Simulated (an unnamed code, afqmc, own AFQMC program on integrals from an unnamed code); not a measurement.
# The cost of calculations on CSi

CSi has 2 atoms, and is taken here with a charge of −1 and with spin multiplicity 2. A run at the CCSDT(Q)/aug-cc-pVDZ level (50 basis functions) took 65 s in the unnamed code, on 1 thread of an AMD EPYC 7R43 (Zen 3).

Neighbour distances: Si–C 1.67 Å. Single points, computed with the unnamed code.

| Method | Basis | Energy (hartree) | Correlation energy (hartree) | Wall time | Hardware | Notes |
| --- | --- | --- | --- | --- | --- | --- |
| PBE | aug-cc-pVDZ (50 functions) | −327.26648 | – | 2.4 s | 1 thread, AMD EPYC 7R43 (Zen 3) | unrestricted |
| revPBE | aug-cc-pVDZ (50 functions) | −327.39805 | – | 2.3 s | 1 thread, AMD EPYC 7R43 (Zen 3) | unrestricted |
| r²SCAN | aug-cc-pVDZ (50 functions) | −327.40992 | – | 6.5 s | 1 thread, AMD EPYC 7R43 (Zen 3) | unrestricted |
| HF | aug-cc-pVDZ (50 functions) | −326.66595 | – | 2.0 s | 1 thread, AMD EPYC 7R43 (Zen 3) | unrestricted |
| B3LYP | aug-cc-pVDZ (50 functions) | −327.47861 | – | 2.4 s | 1 thread, AMD EPYC 7R43 (Zen 3) | unrestricted |
| PBE0 | aug-cc-pVDZ (50 functions) | −327.28474 | – | 2.0 s | 1 thread, AMD EPYC 7R43 (Zen 3) | unrestricted |
| ωB97M-V | aug-cc-pVDZ (50 functions) | −327.42492 | – | 7.0 s | 1 thread, AMD EPYC 7R43 (Zen 3) | unrestricted |
| B2PLYP | aug-cc-pVDZ (50 functions) | −327.29577 | – | 3.1 s | 1 thread, AMD EPYC 7R43 (Zen 3) | 6 frozen orbitals; unrestricted |
| MP2 | 6-31++G** (42 functions) | −326.80920 | −0.19286 | 1.6 s | 1 thread, AMD EPYC 7R43 (Zen 3) | 6 frozen orbitals; restricted open-shell |
| RPA@PBE | aug-cc-pVDZ (50 functions) | −326.99937 | −0.37897 | 4.2 s | 1 thread, AMD EPYC 7R43 (Zen 3) | 6 frozen orbitals; unrestricted |
| CCSD(T) | aug-cc-pVDZ (50 functions) | −326.90076 | −0.26505 | 10 s | 1 thread, AMD EPYC 7R43 (Zen 3) | 6 frozen orbitals; restricted open-shell |
| CCSD(T) | aug-cc-pVTZ (96 functions) | −326.95373 | −0.30209 | 17 s | 1 × NVIDIA H100 + 2 threads, AMD EPYC 7R13 (Zen 3) | 6 frozen orbitals; restricted open-shell; also forces |
| CCSDT(Q) | aug-cc-pVDZ (50 functions) | −326.90413 | −0.26841 | 65 s | 1 thread, AMD EPYC 7R43 (Zen 3) | 6 frozen orbitals; restricted open-shell |

No ratio to PBE/aug-cc-pVDZ is drawn for the higher levels, because of different hardware or settings or searches for a lower state. The highest filled level lies above zero in at least one run, where the extra charge is then held only by the finite basis. ⟨S²⟩ of the unrestricted determinant reaches 1.72, against 0.75 for a pure spin state. CCSDT(Q)/aug-cc-pVDZ lies 3.37 millihartree below CCSD(T)/aug-cc-pVDZ. The T1 diagnostic reaches 0.053, so coupled cluster is less dependable here than usual.

The geometry is the same as above. Single point, computed with afqmc (an in-house AFQMC program). Settings: aug-cc-pVDZ (50 functions); restricted open-shell; 9 correlated electrons; integrals made beforehand. AFQMC/CISD (phaseless, with the CISD trial state; statistical error 1.02 millihartree) result: energy −326.89887 hartree.

The CCSDT(Q)/aug-cc-pVDZ run was launched with `dft run in.yaml --threads 1 --pin off --events-out ev --progress --plain --max-ram 2393MiB`.

Times are wall-clock times, each measured once on a host shared with other jobs, which makes it rough. Other jobs may have used the GPU too. The unnamed code was a development build of December 2026, and later builds may differ in speed. Unless noted, its times include a search for a lower state from other starts. Results belong to these settings; their convergence is not shown here.
